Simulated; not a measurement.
# Si2H2O2: results and run times by method

Si2H2O2 (SMILES O1[SiH]2O[SiH]12) has 6 atoms, and is taken here as neutral and with spin multiplicity 3, which need not be its ground state. A run at the CCSD(T)/def2-TZVP level (148 basis functions) took 30 s, on 1 thread of an Intel Xeon 6975P-C (Granite Rapids). Every run below took under a minute.

Neighbour distances: Si–Si 2.42 Å, Si–O 1.71 Å, Si–H 1.51 Å. Single point, computed with an electronic-structure code. Settings: def2-TZVP (148 functions); unrestricted. CCSD(T) (12 frozen orbitals) took 30 s on 1 thread of an Intel Xeon 6975P-C (Granite Rapids). Result: energy −729.60480 hartree, correlation energy −0.69156 hartree.

Another geometry was used too. Neighbour distances: Si–Si 2.45 Å, Si–O 1.71 Å, Si–H 1.51 Å. Single point, run with an electronic-structure code. Settings: def2-SVP (74 functions); unrestricted; no search from other starts. r²SCAN-D4 took 1.8 s on 1 thread of an Intel Xeon 6975P-C (Granite Rapids). Result: energy −730.23502 hartree.

The CCSD(T)/def2-TZVP run was launched with `dft run input.yaml --threads 1 --pin off --max-ram 2610MiB --events-out events.jsonl --progress --plain --runs-dir runs`.

Each time is the wall time of a single run on a shared host, where other jobs can slow it. The program was a development build of December 2026, and later builds may differ in speed. Unless noted, its times include a search for a lower state from other starts. The results hold for the settings shown, and need not be converged.
